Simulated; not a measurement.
The cost of calculations on Li5Te2

Li5Te2 has 7 atoms, and is taken here with a charge of +1 and with spin multiplicity 1. A run at the CCSD(T)/def2-TZVP level (170 basis functions) took 69 s, on 4 threads of an Arm Neoverse V2, building on an earlier run. Every run below took under five minutes.

Neighbour distances: Li–Te 2.49 to 2.69 Å, Li–Li 3.18 Å. Single points, run with an electronic-structure code. Settings: no search from other starts. Each one ran with 4 threads of an Arm Neoverse V2.

Method     Basis                      Energy (hartree)  Correlation energy (hartree)  HOMO–LUMO gap (eV)  Wall time  Notes
PBE-D4     def2-TZVP (170 functions)  −573.63400        –                             3.19                1.6 s      core potential; started from an earlier run
revPBE-D4  def2-TZVP (170 functions)  −573.85066        –                             3.12                1.6 s      core potential; started from an earlier run
B97M-V     def2-TZVP (170 functions)  −573.85608        –                             3.45                7.0 s      core potential; started from an earlier run
r²SCAN-D4  def2-TZVP (170 functions)  −573.95804        –                             4.01                3.2 s      core potential; started from an earlier run
HF         STO-3G (79 functions)      −13131.33544      –                             8.92                0.55 s
LC-ωPBE    def2-TZVP (170 functions)  −573.76294        –                             8.24                1.9 s      core potential; started from an earlier run
ωB97M-V    def2-TZVP (170 functions)  −573.67933        –                             7.23                8.0 s      core potential; started from an earlier run
ωB97X-V    def2-TZVP (170 functions)  −573.71273        –                             7.90                7.0 s      core potential; started from an earlier run
PBE-QIDH   def2-TZVP (170 functions)  −573.39478        –                             –                   4.0 s      8 frozen orbitals; core potential; started from an earlier run
RPA@PBE    def2-TZVP (170 functions)  −572.91754        −1.54203                      –                   4.2 s      8 frozen orbitals; core potential; started from an earlier run
CCSD(T)    def2-TZVP (170 functions)  −572.51726        −1.10869                      –                   69 s       8 frozen orbitals; core potential; started from an earlier run

No ratio to PBE-D4/def2-TZVP is drawn for the higher levels, because of a start from an earlier run.

The CCSD(T)/def2-TZVP run was launched with:
    dft run in.yaml --threads 4 --pin off --events-out ev --progress --plain --max-ram 3916MiB

Times are wall-clock times, each measured once on a shared host, where other jobs can slow it. The program was a development build of December 2026, and later builds may differ in speed. Results belong to these settings; their convergence is not shown here.
